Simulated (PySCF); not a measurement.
# C5H10N2Si at 2 levels of theory: results, times and hardware

C5H10N2Si (SMILES C[SiH2]n1cncc1C) has 18 atoms, and is taken here as neutral and with spin multiplicity 1. A TDDFT calculation at the PBE0/def2-SVPD level (244 basis functions) needed 47 s in PySCF, on 1 thread of an Arm Neoverse V2. Every run below took under a minute.

Neighbour distances include: Si–N 1.76 Å, Si–C 1.90 Å, C–N 1.29 to 1.38 Å, C–C 1.36 to 1.48 Å. TDDFT calculations with polarisability, run with PySCF 2.14.0 (with in-house routines). Settings: density fitting.
- B3LYP (3-21G, 96 functions; 6 singlets; also fields on a grid): 17 s on 1 thread of an Arm Neoverse V1; lowest singlet excitation 6.09 eV, HOMO–LUMO gap 6.70 eV
- PBE0 (def2-SVPD, 244 functions; 6 singlets and 2 triplets): 47 s on 1 thread of an Arm Neoverse V2; lowest singlet excitation 5.74 eV, HOMO–LUMO gap 6.56 eV

No ratio is drawn from the two times, since the runs differ in hardware and settings.

Each time is the wall time of a single run on a shared host, where other jobs can slow it. Results belong to these settings; their convergence is not shown here.
